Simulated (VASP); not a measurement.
# Lu3Pd3 at 2 levels of theory: results, times and hardware

The system is a slab of composition Lu3Pd3. A run at the r²SCAN level (6 atoms, 4×5×1 k mesh) needed 17 min in VASP, with 1 MPI rank on an AMD EPYC (Zen 5).

Cell: 6 atoms, edges of 3.415, 3.415 and 20.538 Å, angles of 90°. Single point with forces and stress, run with VASP 6.6.1. Settings: plane waves to 520 eV with PAW (Lu, Pd); a 5×5×1 k mesh; no spin polarisation. LDA took 3.3 min with 1 MPI rank on an AMD EPYC 7R43 (Zen 3). Result: no gap, largest force 1.721 eV/Å.

The forces show that the atoms are well away from equilibrium.

Another structure of this composition: 6 atoms, edges of 4.830, 3.415 and 20.830 Å, angles of 90°. Single point with forces and stress, run with VASP 6.6.1. Settings: plane waves to 520 eV with PAW (Lu, Pd); a 4×5×1 k mesh; no spin polarisation. r²SCAN took 17 min with 1 MPI rank on an AMD EPYC (Zen 5). Result: no gap, largest force 0.685 eV/Å.

The forces show that the atoms are well away from equilibrium. The time of r²SCAN includes a first step with PBE, which took 3.3 min.

Each step of the r²SCAN run was launched with `mpirun -np 1 vasp_std > vasp.out`.

Times are wall-clock times, each measured once on a shared host, where other jobs can slow it. Results belong to these settings; their convergence is not shown here.
